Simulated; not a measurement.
MgSiH at 15 levels of theory: results, times and hardware

MgSiH has 3 atoms, and is taken here as neutral and with spin multiplicity 4, which need not be its ground state. A run at the CCSD(T)/def2-QZVPP level (163 basis functions) took 11 s, on 4 threads of an Arm Neoverse V1. Every run below took under a minute.

Neighbour distances: Mg–Si 2.48 Å, Si–H 1.50 Å. The geometry need not be a minimum. Single points, computed with an electronic-structure code.

Method          Basis                       Energy (hartree)  Correlation energy (hartree)  Wall time  Hardware                         Notes
PBE             6-31G (28 functions)        −489.75046        –                             0.84 s     1 thread, Arm Neoverse V1        unrestricted
r²SCAN          6-31G (28 functions)        −489.97396        –                             2.2 s      1 thread, Arm Neoverse V1        unrestricted
HF              6-31G (28 functions)        −489.01035        –                             0.21 s     1 thread, Arm Neoverse V1        unrestricted
B3LYP           6-31G (28 functions)        −490.05988        –                             1.1 s      1 thread, Arm Neoverse V1        unrestricted
HSE06           6-31G (28 functions)        −489.78615        –                             1.7 s      1 thread, Arm Neoverse V1        unrestricted
ωB97M-V         6-31G (28 functions)        −489.97738        –                             6.5 s      1 thread, Arm Neoverse V1        unrestricted
PBE-QIDH        6-31G (28 functions)        −489.58783        –                             1.1 s      1 thread, Arm Neoverse V1        10 frozen orbitals; unrestricted
RPA@PBE         6-31G (28 functions)        −489.10125        −0.10487                      1.1 s      1 thread, Arm Neoverse V1        10 frozen orbitals; unrestricted
SC-NEVPT2(5,5)  6-31G (28 functions)        −489.04943        –                             0.63 s     1 thread, Arm Neoverse V1        frozen core; restricted open-shell
CCSD(T)         6-31G (28 functions)        −489.06503        −0.05468                      0.60 s     1 thread, Arm Neoverse V1        10 frozen orbitals; unrestricted
CCSD(T)         def2-QZVPP (163 functions)  −489.21605        −0.13623                      11 s       4 threads, Arm Neoverse V1       10 frozen orbitals; unrestricted
CCSDT           6-31G (28 functions)        −489.06856        −0.06306                      2.4 s      1 thread, Intel Xeon at 2.6 GHz  6 frozen orbitals; restricted open-shell; no search from other starts
CCSDT(Q)        6-31G (28 functions)        −489.06566        −0.05530                      2.2 s      1 thread, Arm Neoverse V1        10 frozen orbitals; unrestricted
CCSDTQ          6-31G (28 functions)        −489.06565        −0.05530                      13 s       1 thread, Arm Neoverse V1        10 frozen orbitals; unrestricted
full CI         6-31G (28 functions)        −489.06563        –                             3.6 s      1 thread, Arm Neoverse V1        10 frozen orbitals; restricted open-shell

No ratio to PBE/6-31G is drawn for the higher levels, because of different hardware or settings or searches for a lower state. CCSDTQ/6-31G lies 0.62 millihartree below CCSD(T)/6-31G.

Another geometry was used too. No bond of normal length joins Si, Mg and H, which come within 2.21 Å. The geometry need not be a minimum. Single points, computed with an electronic-structure code. Settings: 6-31G (28 functions); unrestricted. Hardware for each run: 1 thread of an Arm Neoverse V1.

Method  Energy (hartree)  Correlation energy (hartree)  Wall time  Notes
PBE     −489.66592        –                             3.5 s
MP2     −488.96982        −0.04106                      0.57 s     no frozen orbitals; also forces

No ratio is drawn from the two times, since the runs differ in settings.

The CCSD(T)/def2-QZVPP run was launched with:
    dft run in.yaml --threads 4 --pin off --events-out ev --progress --plain --max-ram 9574MiB

Each time is the wall time of a single run on a shared host, where other jobs can slow it. The program was a development build of December 2026, and later builds may differ in speed. Unless noted, its times include a search for a lower state from other starts. Results belong to these settings; their convergence is not shown here.
